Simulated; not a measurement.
# What PBE and CCSD(T) cost for CH2BFSi

CH2BFSi has 6 atoms, and is taken here as neutral and with spin multiplicity 1. A run at the CCSD(T)/def2-TZVPP level (163 basis functions) needed 20 s, on 2 threads of an Arm Neoverse V2.

Neighbour distances include: Si–C 1.77 Å, B–Si 2.17 Å, C–F 1.32 Å, B–C 1.45 Å. The geometry need not be a minimum. Single points, run with an electronic-structure code. Settings: def2-TZVPP (163 functions). Each run used 2 threads of an Arm Neoverse V2.
- PBE-D4: 1.2 s; energy −453.16377 hartree
- r²SCAN-D4: 2.9 s; energy −453.37954 hartree
- B3LYP-D4: 1.8 s; energy −453.52114 hartree
- PBE0-D4: 1.6 s; energy −453.19234 hartree, HOMO–LUMO gap 5.38 eV
- ωB97M-V: 5.5 s; energy −453.42106 hartree
- CCSD(T) (8 frozen orbitals): 20 s; energy −452.73179 hartree, correlation energy −0.66107 hartree

With matching settings and hardware, r²SCAN-D4 took about 2.3 times as long as PBE-D4, ωB97M-V about 4.4 times and CCSD(T) about 16 times.

The CCSD(T) run was launched with `dft run in.yaml --threads 2 --pin off --events-out ev --progress --plain --max-ram 4352MiB`.

Times are wall-clock times, each measured once on a host shared with other jobs, which makes it rough. The program was a development build of December 2026, and later builds may differ in speed. Unless noted, its times include a search for a lower state from other starts. Results belong to these settings; their convergence is not shown here.
